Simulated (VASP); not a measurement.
# Timings for Ba2H: PBE and HSE06

The system is a crystal of composition Ba2H. A run at the HSE06 level (3 atoms, 3×3×3 k mesh) needed 3.5 min in VASP, with 1 MPI rank on an Intel Xeon Platinum 8488C (Sapphire Rapids). Every run below took under five minutes.

Cell: 3 atoms, space group R-3m, edges of 3.994, 3.994 and 7.761 Å, angles of 104.9°, 104.9° and 60°, 34.13 Å³ per atom. Single points with forces and stress, run with VASP 6.6.1. Settings: no spin polarisation.
- PBE (plane waves to 500 eV with PAW (Ba_sv, H); 10×10×10 mesh): 2.0 min with 1 MPI rank on an AMD EPYC 9R14 (Zen 4); no gap, pressure 2.8 GPa, largest force 0.831 eV/Å
- HSE06 (plane waves to 400 eV with PAW (Ba_sv, H); 3×3×3 mesh): 3.5 min with 1 MPI rank on an Intel Xeon Platinum 8488C (Sapphire Rapids); no gap, pressure 2.0 GPa, largest force 0.794 eV/Å

No cost ratio is given, since the runs differ in hardware and settings. The forces show that the atoms are well away from equilibrium. The time of HSE06 includes a first step with PBE, which took 7.0 s. A busy host probably lengthened the run of HSE06.

Each step of the HSE06 run was launched with `mpirun -np 1 vasp_std > vasp.out`.

Each time is the wall time of a single run on a host shared with other jobs, which makes it rough. The 3×3×3 mesh is coarse, and a denser one would cost more. The results hold for the settings shown, and need not be converged.
